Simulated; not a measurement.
# What r²SCAN and CCSD(T) cost for AlSiSO

AlSiSO (SMILES [O]1[Al]2[S+]=[Si]12) has 4 atoms, and is taken here with a charge of +1 and with spin multiplicity 1. A run at the CCSD(T)/def2-TZVPP level (157 basis functions) needed 57 s, on 1 thread of an AMD EPYC (Zen 3). Every run below took under a minute.

Neighbour distances include: Si–S 2.25 Å, Al–S 2.13 Å, Al–Si 2.55 Å, Si–O 1.69 Å. Single points, computed with an electronic-structure code. Each run used 1 thread of an AMD EPYC (Zen 3).
- PBE0 (def2-TZVPD, 172 functions; also forces): 18 s; energy −1004.74938 hartree, HOMO–LUMO gap 2.96 eV
- CCSD(T) (def2-TZVPP, 157 functions; 16 frozen orbitals): 57 s; energy −1003.72162 hartree, correlation energy −0.60399 hartree

No ratio is drawn from the two times, since the runs differ in settings.

Another geometry was used too. Neighbour distances include: Si–S 2.28 Å, Al–S 2.22 Å, Al–Si 2.63 Å, Si–O 1.63 Å. Single point, run with an electronic-structure code. Settings: def2-SVP (68 functions); no search from other starts. r²SCAN-D4 took 4.5 s on 1 thread of an AMD EPYC (Zen 3). Result: energy −1004.65843 hartree.

The CCSD(T)/def2-TZVPP run was launched with `dft run input.yaml --threads 1 --pin off --max-ram 2610MiB --events-out events.jsonl --progress --plain --runs-dir runs`.

Each time is the wall time of a single run on a host shared with other jobs, which makes it rough. The times of the program are those of a development build of December 2026. Unless noted, its times include a search for a lower state from other starts. Results belong to these settings; their convergence is not shown here.
